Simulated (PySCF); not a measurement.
# What TPSS and PBE0 cost for GeSi5H10O6ClF

GeSi5H10O6ClF (SMILES F[SiH]1O[SiH2]O[SiH](Cl)O[SiH](O[SiH3])[O][GeH2][O]1) has 24 atoms, and is taken here as neutral and with spin multiplicity 1. An NMR calculation at the PBE0/6-31G* level (258 basis functions) took 2.0 min in PySCF, on 1 thread of an Arm Neoverse V1.

Neighbour distances include: Ge–O 1.73 Å, Si–Cl 1.98 Å, Si–F 1.60 Å, Si–O 1.60 to 1.63 Å. NMR calculation, computed with PySCF 2.14.0 (with in-house routines). Settings: 6-31G* (258 functions); density fitting. PBE0 took 2.0 min on 1 thread of an Arm Neoverse V1. Result: mean H shielding 26.95 ppm, HOMO–LUMO gap 9.12 eV.

Another geometry was used too. Neighbour distances include: Ge–O 1.78 to 1.79 Å, Si–Cl 2.03 Å, Si–F 1.59 Å, Si–O 1.62 to 1.67 Å. Single point, computed with PySCF 2.14.0 (with in-house routines). Settings: 6-31G* (258 functions); density fitting. TPSS took 2.2 min on 1 thread of an Arm Neoverse V1. Result: energy −4542.22823 hartree, HOMO–LUMO gap 6.76 eV, dipole 1.15 D.

Each time is the wall time of a single run on a shared host, where other jobs can slow it. Results belong to these settings; their convergence is not shown here.
